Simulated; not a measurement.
How long does PBE0 take for Si2N4?

Si2N4 has 6 atoms, and is taken here as neutral and with spin multiplicity 3, which need not be its ground state. A run at the PBE0-D4/def2-TZVP level (198 basis functions) finished in 23 s, on 2 threads of an Arm Neoverse V2. Every run below took under a minute.

Neighbour distances: Si–N 1.66 to 2.07 Å, N–N 1.18 Å. Single points, computed with an electronic-structure code. Settings: def2-TZVP (198 functions); unrestricted; no search from other starts. Each one ran with 2 threads of an Arm Neoverse V2.

Method     Energy (hartree)  Wall time  Notes
PBE-D4     −797.46093        6.0 s      started from an earlier run
r²SCAN-D4  −797.80259        34 s       started from an earlier run
PBE0-D4    −797.46798        23 s

No ratio to PBE-D4 is drawn for r²SCAN-D4 or PBE0-D4, because of different settings or a start from an earlier run.

The PBE0-D4 run was launched with:
    dft run in.yaml --threads 2 --pin off --events-out ev --progress --plain --max-ram 4352MiB

Each time is the wall time of a single run on a host shared with other jobs, which makes it rough. The program was a development build of December 2026, and later builds may differ in speed. The results hold for the settings shown, and need not be converged.
